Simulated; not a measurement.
# How long does CCSD(T) take for LiAlPN2H?

LiAlPN2H has 6 atoms, and is taken here as neutral and with spin multiplicity 1. A run at the CCSD(T)/def2-TZVP level (156 basis functions) took 14 s, on 2 threads of an Intel Xeon at 2.6 GHz (Ice Lake). Every run below took under a minute.

Neighbour distances include: Al–P 2.34 Å, P–N 1.60 to 1.69 Å, Al–N 1.85 to 1.86 Å, Li–N 1.78 Å. Single points, run with an electronic-structure code. Each one ran with 2 threads of an Intel Xeon at 2.6 GHz (Ice Lake).
- PBE0 (def2-TZVPD, 186 functions; also forces): 4.5 s; energy −701.13851 hartree, HOMO–LUMO gap 4.37 eV, dipole 9.43 D
- CCSD(T) (def2-TZVP, 156 functions; 12 frozen orbitals): 14 s; energy −700.40276 hartree, correlation energy −0.70820 hartree

No ratio is drawn from the two times, since the runs differ in settings.

The CCSD(T)/def2-TZVP run was launched with `dft run input.yaml --threads 2 --pin off --max-ram 4350MiB --events-out events.jsonl --progress --plain --runs-dir runs`.

Times are wall-clock times, each measured once on a shared host, where other jobs can slow it. The times of the program are those of a development build of December 2026. Unless noted, its times include a search for a lower state from other starts. Results belong to these settings; their convergence is not shown here.
